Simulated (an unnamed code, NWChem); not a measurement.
# How long does B3LYP take for C2HAlF2?

C2HAlF2 (SMILES C#[C][Al]([F])[F]) has 6 atoms, and is taken here as neutral and with spin multiplicity 1. A run at the B3LYP/def2-TZVP level (167 basis functions) needed 61 s in NWChem, on 1 thread of an Intel Xeon 6975P-C (Granite Rapids).

Neighbour distances: Al–F 1.63 Å, Al–C 1.88 Å, C–C 1.21 Å, C–H 1.07 Å. Single points with forces, computed with NWChem 7.3.0. Each run used 1 thread of an Intel Xeon 6975P-C (Granite Rapids).

| Method | Basis | Energy (hartree) | HOMO–LUMO gap (eV) | Dipole (D) | Wall time |
| --- | --- | --- | --- | --- | --- |
| PBE | STO-3G (30 functions) | −511.74212 | 5.83 | 0.57 | 6.0 s |
| HF | def2-SVP (79 functions) | −516.92501 | – | – | 6.9 s |
| B3LYP | def2-TZVP (167 functions) | −519.18672 | 6.99 | 2.22 | 61 s |
| PBE0 | def2-SVP (79 functions) | −518.32530 | 7.56 | 2.25 | 13 s |

No ratio to PBE/STO-3G is drawn for B3LYP/def2-TZVP or PBE0/def2-SVP, since the runs differ in settings.

Neighbour distances at the start: Al–F 1.68 Å, Al–C 1.88 Å, C–C 1.23 Å, C–H 1.08 Å. Geometry optimisations, run with the unnamed code. Settings: def2-SVPD (118 functions). Each one ran with 1 thread of an AMD EPYC 7R43 (Zen 3).

| Method | Energy (hartree) | Dipole (D) |
| --- | --- | --- |
| PBE-D4 | −518.33313 | 2.57 |
| PBE0-D4 | −518.35471 | 2.58 |

The B3LYP/def2-TZVP run was launched with `nwchem struct.nw > struct.out`.

Times are wall-clock times, each measured once on a host shared with other jobs, which makes it rough. The results hold for the settings shown, and need not be converged.
